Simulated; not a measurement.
# Cu2H2: results and run times by method

Cu2H2 has 4 atoms, and is taken here with a charge of +1 and with spin multiplicity 2. A run at the PBE0-D4/def2-TZVP level (102 basis functions) needed 3.4 s, on 4 threads of an Arm Neoverse V1. Every run below took under ten seconds.

Neighbour distances: Cu–Cu 2.39 Å, Cu–H 1.52 to 1.66 Å. Single points, computed with an electronic-structure code. Settings: def2-TZVP (102 functions); unrestricted. Each run used 4 threads of an Arm Neoverse V1.

| Method | Energy (hartree) | Wall time | Notes |
| --- | --- | --- | --- |
| PBE-D4 | −3281.43464 | 1.6 s | no search from other starts; started from an earlier run |
| r²SCAN-D4 | −3281.89379 | 4.2 s | no search from other starts; started from an earlier run |
| PBE0-D4 | −3281.42608 | 3.4 s |  |

No ratio to PBE-D4 is drawn for r²SCAN-D4 or PBE0-D4, because of different settings or a start from an earlier run.

The PBE0-D4 run was launched with `dft run in.yaml --threads 4 --pin off --events-out ev --progress --plain --max-ram 3916MiB`.

Times are wall-clock times, each measured once on a host shared with other jobs, which makes it rough. The program was a development build of December 2026, and later builds may differ in speed. Unless noted, its times include a search for a lower state from other starts. The results hold for the settings shown, and need not be converged.
